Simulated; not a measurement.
# CH6FGaSi: results and run times by method

CH6FGaSi (SMILES [CH3][Ga]([F])[SiH3]) has 10 atoms, and is taken here as neutral and with spin multiplicity 1. A run at the CCSD(T)/def2-SVP level (108 basis functions) needed 43 s, on 1 thread of an Arm Neoverse V2. Every run below took under a minute.

Neighbour distances include: Ga–Si 2.41 Å, Ga–F 1.77 Å, Ga–C 1.96 Å, Si–H 1.49 Å. Single points, computed with an electronic-structure code. Settings: def2-SVP (108 functions). Each one ran with 1 thread of an Arm Neoverse V2.

| Method | Energy (hartree) | Correlation energy (hartree) | HOMO–LUMO gap (eV) | Wall time | Notes |
| --- | --- | --- | --- | --- | --- |
| PBE | −2354.89812 | – | 4.27 | 8.1 s |  |
| revPBE | −2355.25351 | – | 4.32 | 8.4 s |  |
| r²SCAN | −2355.39972 | – | 4.74 | 17 s |  |
| HF | −2352.57848 | – | 11.73 | 3.9 s |  |
| B3LYP | −2355.57649 | – | 5.75 | 10 s |  |
| BHLYP | −2355.41066 | – | 8.03 | 12 s |  |
| PBE0 | −2354.98021 | – | 6.23 | 11 s |  |
| MP2 | −2353.22576 | −0.64728 | – | 4.8 s | 16 frozen orbitals |
| CCSD(T) | −2353.27759 | −0.69910 | – | 43 s | 16 frozen orbitals |

On like hardware and at like settings, r²SCAN took about 2.1 times as long as PBE, PBE0 about 1.3 times and MP2 about 0.59 times. A ratio under one can come from fewer iterations or a quieter host. No ratio to PBE is drawn for B3LYP or CCSD(T), since the runs differ in settings. MP2 gives 93 % of the correlation energy of CCSD(T).

The CCSD(T) run was launched with `dft run in.yaml --threads 1 --pin off --max-ram 2610MiB --events-out events.jsonl --progress --plain --runs-dir runs`.

Each time is the wall time of a single run on a host shared with other jobs, which makes it rough. The times of the program are those of a development build of December 2026. Unless noted, its times include a search for a lower state from other starts. The results hold for the settings shown, and need not be converged.
